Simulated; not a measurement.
BBr3 at 4 levels of theory: results, times and hardware

The system is a crystal of composition BBr3. A run at the PBE0 level (8 atoms, 6×6×2 k mesh) took 4.0 min, on 2 threads of an Intel Xeon Platinum 8488C (Sapphire Rapids). Every run below took under five minutes.

Starting cell: 8 atoms, space group P6_3/m, edges of 6.573, 6.573 and 7.035 Å, angles of 90°, 90° and 120°, 32.90 Å³ per atom. Relaxations of cell and atoms, computed with an electronic-structure code. Settings: a 6×6×4 k mesh; no spin polarisation.

Method      Basis        Relaxed volume (Å³/atom)  Gap (eV)  Wall time  Hardware
PBE-D3(BJ)  PAW, 420 eV  31.13                     3.61      39 s       1 thread, Arm Neoverse V2
PBEsol      PAW, 420 eV  32.87                     3.69      8.2 s      4 threads, Arm Neoverse V2
r²SCAN      PAW, 500 eV  33.08                     4.20      79 s       1 thread, Arm Neoverse V2

No ratio to PBE-D3(BJ) is drawn for r²SCAN, since the runs differ in settings.

Another cell: 8 atoms, space group P6_3/m, edges of 6.595, 6.595 and 7.051 Å, angles of 90°, 90° and 120°, 33.20 Å³ per atom. Single point with forces, stress, DOS, Bader charges, populations and fields on a grid, computed with an electronic-structure code. Settings: plane waves to 420 eV with PAW (an earlier set); a 6×6×2 k mesh; no spin polarisation. PBE0 took 4.0 min on 2 threads of an Intel Xeon Platinum 8488C (Sapphire Rapids). Result: gap 5.77 eV, pressure 0.1 GPa, largest force 0.179 eV/Å.

The PBE0 run was launched with:
    dft run input.yaml --threads 2 --pin off --max-ram 5632MiB --backend cpu --events-out ev --progress --plain --runs-dir out

Times are wall-clock times, each measured once on a host shared with other jobs, which makes it rough. The times of the program are those of a development build of December 2026. Gaps are read on the k mesh, which can miss the band edges. The results hold for the settings shown, and need not be converged.
